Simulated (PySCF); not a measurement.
# What CAM-B3LYP and PBE0 cost for C4H14Cl2O2Si4

C4H14Cl2O2Si4 (SMILES C=C[SiH]([SiH](O)Cl)[SiH](OC)[SiH](C)Cl) has 26 atoms, and is taken here as neutral and with spin multiplicity 1. An NMR calculation at the PBE0/6-31G* level (220 basis functions) took 85 s in PySCF, on 1 thread of an Intel Xeon Platinum 8488C (Sapphire Rapids).

Neighbour distances include: Si–Cl 2.06 to 2.08 Å, Si–Si 2.33 to 2.34 Å, Si–O 1.62 to 1.63 Å, Si–C 1.89 to 1.90 Å. NMR calculations, run with PySCF 2.14.0 (with in-house routines). Settings: 6-31G* (220 functions); density fitting. Each run used 1 thread of an Intel Xeon Platinum 8488C (Sapphire Rapids).
- CAM-B3LYP: 2.3 min; mean C shielding 118.3 ppm, mean H shielding 28.44 ppm, HOMO–LUMO gap 8.27 eV
- PBE0: 85 s; mean C shielding 119.3 ppm, mean H shielding 28.32 ppm, HOMO–LUMO gap 5.97 eV

Each time is the wall time of a single run on a host shared with other jobs, which makes it rough. Results belong to these settings; their convergence is not shown here.
